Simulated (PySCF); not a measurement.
What B3LYP and PBE0 cost for C4H11PSi3

C4H11PSi3 (SMILES C#CC=C[SiH2]P([SiH3])[SiH3]) has 19 atoms, and is taken here as neutral and with spin multiplicity 1. An NMR calculation at the PBE0/pcSseg-1 level (219 basis functions) finished in 37 s in PySCF, on 1 thread of an Intel Xeon Platinum 8581C (Emerald Rapids).

Neighbour distances include: Si–P 2.22 to 2.24 Å, Si–C 1.88 Å, C–C 1.20 to 1.41 Å, Si–H 1.46 to 1.47 Å. NMR calculations, run with PySCF 2.14.0 (with in-house routines). Settings: density fitting. Hardware for each run: 1 thread of an Intel Xeon Platinum 8581C (Emerald Rapids).

Method  Basis                     Mean C shielding (ppm)  Mean H shielding (ppm)  HOMO–LUMO gap (eV)  Wall time
B3LYP   6-31G* (150 functions)    88.9                    27.94                   4.86                24 s
PBE0    pcSseg-1 (219 functions)  69.0                    27.11                   5.15                37 s

No ratio is drawn from the two times, since the runs differ in settings.

Times are wall-clock times, each measured once on a shared host, where other jobs can slow it. Results belong to these settings; their convergence is not shown here.
